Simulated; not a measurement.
# C4H6N2O2: results and run times by method

C4H6N2O2 (SMILES COc1cncn1O) has 14 atoms, and is taken here as neutral and with spin multiplicity 1. A run at the CCSD(T)/def2-SVP level (142 basis functions) needed 59 s, on 2 threads of an Intel Xeon Platinum 8488C (Sapphire Rapids). Every run below took under a minute.

Neighbour distances include: N–O 1.37 Å, C–O 1.34 to 1.42 Å, C–N 1.31 to 1.38 Å, C–C 1.38 Å. Single points, computed with an electronic-structure code. Each one ran with 2 threads of an Intel Xeon Platinum 8488C (Sapphire Rapids).

| Method | Basis | Energy (hartree) | Correlation energy (hartree) | Wall time | Notes |
| --- | --- | --- | --- | --- | --- |
| MP2 | def2-TZVPP (332 functions) | −415.16491 | −1.51638 | 21 s | 8 frozen orbitals |
| CCSD(T) | def2-SVP (142 functions) | −414.47590 | −1.30775 | 59 s | 8 frozen orbitals |

No cost ratio is given, since the runs differ in settings.

Another geometry was used too. Neighbour distances include: N–O 1.38 Å, C–O 1.36 to 1.41 Å, C–N 1.30 to 1.36 Å, C–C 1.37 Å. Single point, computed with an electronic-structure code. Settings: def2-SVP (142 functions); no search from other starts. r²SCAN-D4 took 2.5 s on 2 threads of an Intel Xeon Platinum 8488C (Sapphire Rapids). Result: energy −415.36333 hartree, HOMO–LUMO gap 5.71 eV.

The CCSD(T)/def2-SVP run was launched with `dft run input.yaml --threads 2 --pin off --max-ram 5220MiB --events-out events.jsonl --progress --plain --runs-dir runs`.

Each time is the wall time of a single run on a shared host, where other jobs can slow it. The times of the program are those of a development build of December 2026. Unless noted, its times include a search for a lower state from other starts. The results hold for the settings shown, and need not be converged.
